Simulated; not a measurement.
The cost of calculations on C6H6N

C6H6N has 13 atoms, and is taken here with a charge of +1 and with spin multiplicity 1. A run at the B2PLYP/def2-TZVPP level took 11 s, on 4 threads of an AMD EPYC 7R43 (Zen 3). Every run below took under a minute.

Neighbour distances: C–N 1.33 Å, C–C 1.37 to 1.42 Å, C–H 1.08 to 1.09 Å. Single points, computed with an electronic-structure code. Settings: def2-TZVPP. Each one ran with 4 threads of an AMD EPYC 7R43 (Zen 3).

Method     Energy (hartree)  Wall time  Notes
LDA        −284.16997        2.7 s
PBE-D4     −286.40882        5.0 s
r²SCAN-D4  −286.59760        7.4 s
B3LYP-D4   −286.78822        4.3 s
PBE0-D4    −286.42546        4.0 s
ωB97M-V    −286.64557        10 s
B2PLYP     −286.51651        11 s       7 frozen orbitals

On like hardware and at like settings, r²SCAN-D4 took about 1.5 times as long as PBE-D4, ωB97M-V about 2.1 times and B2PLYP about 2.1 times.

The B2PLYP run was launched with:
    dft run input.yaml --threads 4 --pin off --max-ram 10240MiB --backend cpu --events-out ev --progress --plain --runs-dir out

Each time is the wall time of a single run on a shared host, where other jobs can slow it. The times of the program are those of a development build of December 2026. Unless noted, its times include a search for a lower state from other starts. The results hold for the settings shown, and need not be converged.
